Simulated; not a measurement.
SiH3BrF: results and run times by method

SiH3BrF (SMILES F[SiH3].[Br-]) has 6 atoms, and is taken here with a charge of −1 and with spin multiplicity 1. A run at the CCSD(T)/def2-TZVPPD level (196 basis functions) needed 22 s, on 4 threads of an Arm Neoverse V1. Every run below took under a minute.

Neighbour distances: Si–F 1.61 Å, Si–H 1.48 to 1.52 Å. No bond of normal length joins Br and SiH3F, which come within 2.89 Å. Single points, run with an electronic-structure code. Each run used 4 threads of an Arm Neoverse V1.

Method     Basis                        Energy (hartree)  Correlation energy (hartree)  Wall time  Notes
PBE-D4     def2-TZVPPD (196 functions)  −2964.85500       –                             1.6 s
revPBE-D4  def2-TZVPPD (196 functions)  −2965.18245       –                             1.4 s
B97M-V     def2-TZVPPD (196 functions)  −2964.91873       –                             6.0 s
r²SCAN-D4  def2-TZVPPD (196 functions)  −2965.40947       –                             2.9 s
HF         STO-3G (35 functions)        −2929.93542       –                             0.10 s
B3LYP-D4   def2-TZVPPD (196 functions)  −2965.55772       –                             2.6 s
HSE06-D4   def2-TZVPPD (196 functions)  −2964.96831       –                             2.1 s
ωB97M-V    def2-TZVPPD (196 functions)  −2965.29544       –                             7.0 s
B2PLYP     def2-TZVPPD (196 functions)  −2964.93589       –                             3.6 s      15 frozen orbitals
MP2        def2-QZVPPD (339 functions)  −2963.81617       −1.03524                      10 s       15 frozen orbitals
CCSD(T)    def2-TZVPPD (196 functions)  −2963.44859       −0.73022                      22 s       15 frozen orbitals

On like hardware and at like settings, ωB97M-V/def2-TZVPPD took about 4.4 times as long as PBE-D4/def2-TZVPPD, B2PLYP/def2-TZVPPD about 2.3 times and CCSD(T)/def2-TZVPPD about 14 times. No ratio to PBE-D4/def2-TZVPPD is drawn for MP2/def2-QZVPPD, since the runs differ in settings.

The CCSD(T)/def2-TZVPPD run was launched with:
    dft run in.yaml --threads 4 --pin off --events-out ev --progress --plain --max-ram 9574MiB

Each time is the wall time of a single run on a host shared with other jobs, which makes it rough. The program was a development build of December 2026, and later builds may differ in speed. Unless noted, its times include a search for a lower state from other starts. The results hold for the settings shown, and need not be converged.
